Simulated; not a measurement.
# The cost of calculations on InBPNH2

InBPNH2 (SMILES B1[NH+]2[In-2]=[P+]12) has 6 atoms, and is taken here as neutral and with spin multiplicity 1. A run at the r²SCAN-D4/def2-SVP level (82 basis functions) took 1.9 s, on 2 threads of an AMD EPYC 7R43 (Zen 3). Every run below took under ten seconds.

Neighbour distances include: In–P 2.67 Å, In–N 2.34 Å, P–N 1.93 Å, B–P 1.77 Å. Single points, computed with an electronic-structure code. Each run used 2 threads of an AMD EPYC 7R43 (Zen 3).

| Method | Basis | Energy (hartree) | HOMO–LUMO gap (eV) | Wall time | Notes |
| --- | --- | --- | --- | --- | --- |
| r²SCAN-D4 | def2-SVP (82 functions) | −612.13675 | 3.03 | 1.9 s | no search from other starts; core potential |
| HF | STO-3G (48 functions) | −6099.03462 | – | 0.59 s |  |

No ratio is drawn from the two times, since the runs differ in settings.

The r²SCAN-D4/def2-SVP run was launched with `dft run input.yaml --threads 2 --pin off --max-ram 4350MiB --events-out events.jsonl --progress --plain --runs-dir runs`.

Times are wall-clock times, each measured once on a shared host, where other jobs can slow it. The program was a development build of December 2026, and later builds may differ in speed. Unless noted, its times include a search for a lower state from other starts. Results belong to these settings; their convergence is not shown here.
